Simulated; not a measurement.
The cost of calculations on CH3AgOSi

CH3AgOSi has 7 atoms, and is taken here with a charge of +1 and with spin multiplicity 2. A run at the PBE0-D4/def2-TZVP level (157 basis functions) finished in 2.9 s, on 4 threads of an Arm Neoverse V2, building on an earlier run. Every run below took under ten seconds.

Neighbour distances: Ag–Si 2.43 Å, Ag–C 2.13 Å, C–O 1.13 Å, Si–H 1.50 Å. Single points, run with an electronic-structure code. Settings: def2-TZVP (157 functions); unrestricted; no search from other starts; core potential; started from an earlier run. Each one ran with 4 threads of an Arm Neoverse V2.

Method     Energy (hartree)  Wall time
PBE-D4     −551.10020        2.1 s
r²SCAN-D4  −551.32612        4.7 s
PBE0-D4    −551.10603        2.9 s

No ratio to PBE-D4 is drawn for r²SCAN-D4 or PBE0-D4, because of a start from an earlier run.

The PBE0-D4 run was launched with:
    dft run in.yaml --threads 4 --pin off --events-out ev --progress --plain --max-ram 3916MiB

Times are wall-clock times, each measured once on a shared host, where other jobs can slow it. The times of the program are those of a development build of December 2026. Results belong to these settings; their convergence is not shown here.
